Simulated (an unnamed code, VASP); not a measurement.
# The cost of calculations on LiNbO3

The system is a crystal of composition LiNbO3. A run at the G₀W₀@PBE level (10 atoms, 4×4×4 k mesh) took 9.5 min in the unnamed code, on 8 threads of an Arm Neoverse V2.

Cell: 10 atoms, space group R3c, edges of 5.497 Å, angles of 55.7°, 10.58 Å³ per atom. Single points, run with the unnamed code. Settings: no spin polarisation.

| Method | Basis | k mesh | Gap (eV) | Pressure (GPa) | Largest force (eV/Å) | Wall time | Hardware | Notes |
| --- | --- | --- | --- | --- | --- | --- | --- | --- |
| PBE | PAW, 420 eV | 6×6×6 | 3.62 | 4.3 | 0.119 | 3.5 s | 4 threads, AMD EPYC 9R45 (Zen 5) | also forces, stress, bands on a path and fields on a grid |
| r²SCAN | PAW, 500 eV | 6×6×6 | 4.04 | 0.0 | 0.001 | 4.5 s | 4 threads, AMD EPYC 9R45 (Zen 5) | also forces, stress, bands on a path and fields on a grid |
| HF | PAW, 420 eV | 4×4×4 | 13.62 | −4.8 | 0.540 | 74 s | 4 threads, AMD EPYC 9R45 (Zen 5) | also forces, stress and bands on a path |
| HSE06 | PAW, 420 eV | 4×4×4 | 5.07 | −2.9 | 0.299 | 67 s | 4 threads, AMD EPYC 9R45 (Zen 5) | also forces, stress and bands on a path |
| HSE06 | PAW, 420 eV | 4×4×4 | 5.07 | −2.9 | 0.299 | 40 s | 1 × NVIDIA H100 + 2 threads, AMD EPYC 7R13 (Zen 3) | also forces, stress, bands on a path and fields on a grid |
| PBE0 | PAW, 420 eV | 4×4×4 | 5.83 | −2.9 | 0.300 | 64 s | 4 threads, AMD EPYC 9R45 (Zen 5) | also forces, stress and bands on a path |
| G₀W₀@PBE | PAW, 420 eV | 4×4×4 | 5.18 | – | – | 9.5 min | 8 threads, Arm Neoverse V2 | 580 empty bands; screening to 180 eV; contour deformation |

With matching settings and hardware, PBE0 took about 0.86 times as long as HF. A ratio under one can come from fewer iterations or a quieter host. No ratio to HF is drawn for HSE06 (GPU) or G₀W₀@PBE, since the runs differ in hardware and settings. The 5.18 eV of G₀W₀@PBE is a quasiparticle gap; its starting point has 3.62 eV.

Starting cell: 10 atoms, space group R3c, edges of 5.496 Å, angles of 55.9°, 10.62 Å³ per atom. Relaxations of cell and atoms, computed with the unnamed code. Settings: no spin polarisation. Each run used 8 threads of an Intel Xeon 6975P-C (Granite Rapids).

| Method | Basis | k mesh | Relaxed volume (Å³/atom) | Gap (eV) | Wall time |
| --- | --- | --- | --- | --- | --- |
| PBE | PAW, 420 eV | 4×4×4 | 10.86 | 3.55 | 12 s |
| r²SCAN | PAW (an earlier set), 500 eV | 4×4×4 | 10.58 | 4.05 | 12 s |
| HSE06 | PAW, 420 eV | 3×3×3 | 10.53 | 5.18 | 58 s |

No ratio to PBE is drawn for r²SCAN or HSE06, since the runs differ in settings.

Another cell: 10 atoms, space group R3c, edges of 5.497 Å, angles of 55.9°, 10.63 Å³ per atom. Single points with forces and stress, run with VASP 6.6.1. Settings: no spin polarisation.

| Method | Basis | k mesh | Gap (eV) | Pressure (GPa) | Largest force (eV/Å) | Hardware | Notes |
| --- | --- | --- | --- | --- | --- | --- | --- |
| PBE | PAW (Li_sv, Nb_sv, O), 750 eV | 3×3×3 | 3.61 | 4.1 | 0.194 | 1 MPI rank, Intel Xeon Platinum 8259CL (Cascade Lake) |  |
| r²SCAN | PAW (Li_sv, Nb_sv, O), 830 eV | 6×6×6 | 4.01 | 0.3 | 0.112 | 1 MPI rank, AMD EPYC (Zen 5) |  |
| HSE06 | PAW (Li_sv, Nb_sv, O), 520 eV | 3×3×3 | 5.05 | – | 0.241 | 1 × NVIDIA H100 + 1 MPI rank, AMD EPYC 7R13 (Zen 3) | PRECFOCK = Fast |

The G₀W₀@PBE run was launched with `dft run input.yaml --threads 8 --pin off --max-ram 20275MiB --backend cpu --events-out ev --progress --plain --runs-dir out`.

Each time is the wall time of a single run on a host shared with other jobs, which makes it rough. Other jobs may have used the GPU too. The unnamed code was a development build of December 2026, and later builds may differ in speed. Gaps are read on the k mesh, which can miss the band edges. The results hold for the settings shown, and need not be converged.
